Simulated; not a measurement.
# What PBE and r²SCAN cost for PdS

The system is a crystal of composition PdS. A relaxation of cell and atoms at the r²SCAN level (16 atoms, 6×6×6 k mesh) took 2.4 min, on 4 threads of an Arm Neoverse V2. Every run below took under five minutes.

Starting cell: 16 atoms, space group P4_2/m, edges of 6.472, 6.472 and 6.636 Å, angles of 90°, 17.37 Å³ per atom. Relaxations of cell and atoms, run with an electronic-structure code. Settings: a 6×6×6 k mesh; no spin polarisation.

| Method | Basis | Relaxed volume (Å³/atom) | Gap (eV) | Wall time | Hardware |
| --- | --- | --- | --- | --- | --- |
| PBE | PAW, 420 eV | 17.67 | none | 1.7 min | 4 threads, Arm Neoverse V1 |
| r²SCAN | PAW, 500 eV | 17.39 | 0.17 | 2.4 min | 4 threads, Arm Neoverse V2 |

No cost ratio is given, since the runs differ in hardware and settings.

The r²SCAN run was launched with `dft run input.yaml --threads 4 --pin off --max-ram 8192MiB --backend cpu --events-out ev --progress --plain --runs-dir out`.

Times are wall-clock times, each measured once on a host shared with other jobs, which makes it rough. The program was a development build of December 2026, and later builds may differ in speed. Gaps are read on the k mesh, which can miss the band edges. The results hold for the settings shown, and need not be converged.
